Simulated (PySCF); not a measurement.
The cost of calculations on C4H7ClO2

C4H7ClO2 (SMILES OC(O)=CCCCl) has 14 atoms, and is taken here as neutral and with spin multiplicity 1. A run at the M06-2X/def2-TZVP level (265 basis functions) finished in 86 s in PySCF, on 1 thread of an AMD EPYC. Every run below took under five minutes.

Neighbour distances include: C–Cl 1.79 Å, C–O 1.34 to 1.35 Å, C–C 1.34 to 1.52 Å, O–H 0.96 Å. TDDFT calculation with polarisability, computed with PySCF 2.14.0 (with in-house routines). Settings: def2-SVPD (209 functions); density fitting. CAM-B3LYP (6 singlets) took 96 s on 1 thread of an AMD EPYC. Result: lowest singlet excitation 5.33 eV, HOMO–LUMO gap 8.40 eV.

The geometry is the same as above. Single point, run with PySCF 2.14.0 (with in-house routines). Settings: def2-TZVP (265 functions); density fitting. M06-2X took 86 s on 1 thread of an AMD EPYC. Result: energy −767.26706 hartree, HOMO–LUMO gap 8.73 eV, dipole 2.32 D.

Times are wall-clock times, each measured once on a shared host, where other jobs can slow it. The results hold for the settings shown, and need not be converged.
